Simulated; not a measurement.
# B4P4 at 2 levels of theory: results, times and hardware

B4P4 has 8 atoms, and is taken here as neutral and with spin multiplicity 3, which need not be its ground state. A run at the PBE0-D4/def2-TZVPD level (320 basis functions) took 2.4 min, on 4 threads of an Arm Neoverse N1.

Neighbour distances: B–P 1.81 to 1.88 Å, B–B 1.87 to 1.98 Å. Single points, run with an electronic-structure code. Settings: def2-TZVPD (320 functions); unrestricted; no search from other starts. Each run used 4 threads of an Arm Neoverse N1.
- PBE-D4 (started from an earlier run): 20 s; energy −1464.11237 hartree
- PBE0-D4: 2.4 min; energy −1464.21834 hartree

No ratio is drawn from the two times, since the runs differ in settings.

The PBE0-D4 run was launched with `dft run in.yaml --threads 4 --pin off --events-out ev --progress --plain --max-ram 4787MiB`.

Times are wall-clock times, each measured once on a shared host, where other jobs can slow it. The times of the program are those of a development build of December 2026. Results belong to these settings; their convergence is not shown here.
